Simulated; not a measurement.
# Timings for C22H13AgS: PBE and PBE0

C22H13AgS (SMILES [Ag][S]c1ccc(C#Cc2ccc(C#Cc3ccccc3)cc2)cc1) has 37 atoms, and is taken here as neutral and with spin multiplicity 3, which need not be its ground state. A run at the PBE0-D4/def2-TZVP level (837 basis functions) needed 17 s, on one NVIDIA H100 GPU and 2 threads of an AMD EPYC 7R13 (Zen 3). Every run below took under a minute.

Neighbour distances: Ag–S 2.35 Å, C–S 1.78 Å, C–C 1.23 to 1.42 Å, C–H 1.10 Å. Single points, computed with an electronic-structure code. Settings: def2-TZVP (837 functions); unrestricted; no search from other starts; density fitting; core potential. Each one ran with one NVIDIA H100 GPU and 2 threads of an AMD EPYC 7R13 (Zen 3).
- PBE-D4 (started from an earlier run): 8.5 s; energy −1390.33516 hartree
- PBE0-D4: 17 s; energy −1390.38127 hartree

No cost ratio is given, since the runs differ in settings.

The PBE0-D4 run was launched with `dft run in.yaml --threads 2 --pin off --events-out ev --progress --plain --max-ram 32768MiB --backend cuda --devices 0, --max-vram 18GiB`.

Times are wall-clock times, each measured once on a host shared with other jobs, which makes it rough. Other jobs may have used the GPU too. The program was a development build of December 2026, and later builds may differ in speed. Results belong to these settings; their convergence is not shown here.
